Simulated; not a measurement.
# What PBE and CCSDT(Q) cost for NH3S

NH3S has 5 atoms, and is taken here as neutral and with spin multiplicity 3, which need not be its ground state. A run at the CCSDT(Q)/cc-pVDZ level (47 basis functions) took 52 s, on 1 thread of an Arm Neoverse V2. Every run below took under a minute.

Neighbour distances: S–H 1.65 Å, N–H 1.01 Å. No bond of normal length joins NH2 and HS, which come within 1.37 Å. The geometry need not be a minimum. Single points, run with an electronic-structure code. Each run used 1 thread of an Arm Neoverse V2.

| Method | Basis | Energy (hartree) | Correlation energy (hartree) | Dipole (D) | Wall time | Notes |
| --- | --- | --- | --- | --- | --- | --- |
| PBE | cc-pVDZ (47 functions) | −454.38826 | – | – | 9.5 s | unrestricted |
| revPBE | cc-pVDZ (47 functions) | −454.54596 | – | – | 10 s | unrestricted |
| r²SCAN | cc-pVDZ (47 functions) | −454.57197 | – | 2.86 | 17 s | unrestricted; also forces |
| HF | cc-pVDZ (47 functions) | −453.63050 | – | – | 1.1 s | unrestricted |
| B3LYP | cc-pVDZ (47 functions) | −454.64894 | – | – | 7.5 s | unrestricted |
| PBE0 | cc-pVDZ (47 functions) | −454.42217 | – | 2.66 | 7.0 s | unrestricted; also forces |
| r²SCAN0 | cc-pVDZ (47 functions) | −454.55772 | – | – | 15 s | unrestricted |
| B2PLYP | cc-pVDZ (47 functions) | −454.42563 | – | – | 12 s | 6 frozen orbitals; unrestricted |
| MP2 | 6-31G* (40 functions) | −453.84234 | −0.26450 | – | 2.8 s | 6 frozen orbitals; restricted open-shell |
| RPA@PBE | cc-pVDZ (47 functions) | −454.11019 | −0.51251 | – | 17 s | 6 frozen orbitals; unrestricted |
| SC-NEVPT2(4,4) | cc-pVDZ (47 functions) | −453.91450 | – | – | 4.4 s | frozen core; restricted open-shell |
| CCSD(T) | cc-pVDZ (47 functions) | −453.95433 | −0.32383 | – | 30 s | 6 frozen orbitals; unrestricted; also forces |
| CCSDT(Q) | cc-pVDZ (47 functions) | −453.95614 | −0.32564 | – | 52 s | 6 frozen orbitals; unrestricted |

No ratio to PBE/cc-pVDZ is drawn for the higher levels, because of different settings or searches for a lower state. CCSDT(Q)/cc-pVDZ lies 1.81 millihartree below CCSD(T)/cc-pVDZ.

The CCSDT(Q)/cc-pVDZ run was launched with `dft run in.yaml --threads 1 --pin off --events-out ev --progress --plain --max-ram 2393MiB`.

Each time is the wall time of a single run on a host shared with other jobs, which makes it rough. The times of the program are those of a development build of December 2026. Unless noted, its times include a search for a lower state from other starts. Results belong to these settings; their convergence is not shown here.
